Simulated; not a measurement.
# Timings for C5H6OSi: r²SCAN, CCSD(T) and more

C5H6OSi (SMILES O=CC1=CC=C[SiH2]1) has 13 atoms, and is taken here as neutral and with spin multiplicity 1. A run at the CCSD(T)/def2-SVP level (132 basis functions) took 14 s, on 2 threads of an Intel Xeon 6975P-C (Granite Rapids). Every run below took under a minute.

Neighbour distances include: Si–C 1.89 Å, C–O 1.22 Å, C–C 1.37 to 1.47 Å, Si–H 1.50 Å. Single points, run with an electronic-structure code. Each one ran with 2 threads of an Intel Xeon 6975P-C (Granite Rapids).
- MP2 (def2-TZVPP, 312 functions; 11 frozen orbitals): 11 s; energy −557.82400 hartree, correlation energy −1.12797 hartree
- CCSD(T) (def2-SVP, 132 functions; 11 frozen orbitals): 14 s; energy −557.30358 hartree, correlation energy −1.01266 hartree

No cost ratio is given, since the runs differ in settings.

Another geometry was used too. Neighbour distances include: Si–C 1.90 Å, C–O 1.21 Å, C–C 1.34 to 1.45 Å, Si–H 1.46 Å. Single point, computed with an electronic-structure code. Settings: def2-SVP (132 functions); no search from other starts. r²SCAN-D4 took 1.8 s on 2 threads of an Intel Xeon 6975P-C (Granite Rapids). Result: energy −558.34202 hartree, HOMO–LUMO gap 2.63 eV.

The CCSD(T)/def2-SVP run was launched with `dft run input.yaml --threads 2 --pin off --max-ram 5220MiB --events-out events.jsonl --progress --plain --runs-dir runs`.

Times are wall-clock times, each measured once on a host shared with other jobs, which makes it rough. The times of the program are those of a development build of December 2026. Unless noted, its times include a search for a lower state from other starts. Results belong to these settings; their convergence is not shown here.
